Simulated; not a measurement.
C4H11Sb at 3 levels of theory: results, times and hardware

C4H11Sb (SMILES CC[CH2][SbH][CH3]) has 16 atoms, and is taken here as neutral and with spin multiplicity 1. A run at the CCSD(T)/def2-SVP level (137 basis functions) needed 44 s, on 2 threads of an Arm Neoverse V2. Every run below took under a minute.

Neighbour distances: C–Sb 2.19 to 2.21 Å, C–C 1.53 Å, Sb–H 1.72 Å, C–H 1.10 to 1.11 Å. Single points, computed with an electronic-structure code. Settings: core potential. Each one ran with 2 threads of an Arm Neoverse V2.

Method   Basis                       Energy (hartree)  Correlation energy (hartree)  Wall time  Notes
MP2      def2-TZVPP (328 functions)  −398.25321        −1.07638                      13 s       8 frozen orbitals
CCSD(T)  def2-SVP (137 functions)    −397.80268        −0.80926                      44 s       8 frozen orbitals

No cost ratio is given, since the runs differ in settings.

Another geometry was used too. Neighbour distances: C–Sb 2.17 to 2.18 Å, C–C 1.52 Å, Sb–H 1.71 Å, C–H 1.08 to 1.09 Å. Single point, run with an electronic-structure code. Settings: def2-SVP (137 functions); no search from other starts; core potential. r²SCAN-D4 took 3.3 s on 2 threads of an Arm Neoverse V2. Result: energy −399.14970 hartree.

The CCSD(T)/def2-SVP run was launched with:
    dft run input.yaml --threads 2 --pin off --max-ram 4350MiB --events-out events.jsonl --progress --plain --runs-dir runs

Times are wall-clock times, each measured once on a host shared with other jobs, which makes it rough. The times of the program are those of a development build of December 2026. Unless noted, its times include a search for a lower state from other starts. The results hold for the settings shown, and need not be converged.
